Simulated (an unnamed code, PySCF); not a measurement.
# C3H8GeSi at 4 levels of theory: results, times and hardware

C3H8GeSi (SMILES C#C[CH]([SiH3])[GeH3]) has 13 atoms, and is taken here as neutral and with spin multiplicity 1. A run at the CCSD(T)/def2-SVP level (132 basis functions) finished in 32 s in the unnamed code, on 2 threads of an Arm Neoverse V2.

Neighbour distances include: Ge–C 1.98 Å, Si–C 1.90 Å, C–C 1.21 to 1.45 Å, Ge–H 1.54 Å. Single points, computed with the unnamed code. Hardware for each run: 2 threads of an Arm Neoverse V2.
- MP2 (def2-TZVPP, 295 functions; 17 frozen orbitals): 14 s; energy −2483.40908 hartree, correlation energy −0.86857 hartree
- CCSD(T) (def2-SVP, 132 functions; 17 frozen orbitals): 32 s; energy −2482.85442 hartree, correlation energy −0.81010 hartree

No ratio is drawn from the two times, since the runs differ in settings.

Another geometry was used too. Neighbour distances include: Ge–C 1.98 Å, Si–C 1.91 Å, C–C 1.20 to 1.44 Å, Ge–H 1.50 Å. TDDFT calculation with polarisability, computed with PySCF 2.14.0 (with in-house routines). Settings: def2-SVPD (186 functions); density fitting; PBE0 (6 singlets and 2 triplets). Result: lowest singlet excitation 6.19 eV, HOMO–LUMO gap 7.46 eV.

Neighbour distances include: Ge–C 1.98 Å, Si–C 1.91 Å, C–C 1.20 to 1.44 Å, Ge–H 1.50 Å. Single point, run with the unnamed code. Settings: def2-SVP (132 functions); no search from other starts. r²SCAN-D4 took 3.0 s on 2 threads of an Arm Neoverse V2. Result: energy −2484.99289 hartree, HOMO–LUMO gap 6.30 eV.

The CCSD(T)/def2-SVP run was launched with `dft run input.yaml --threads 2 --pin off --max-ram 5220MiB --events-out events.jsonl --progress --plain --runs-dir runs`.

Each time is the wall time of a single run on a shared host, where other jobs can slow it. The times of the unnamed code are those of a development build of December 2026. Unless noted, its times include a search for a lower state from other starts. Results belong to these settings; their convergence is not shown here.
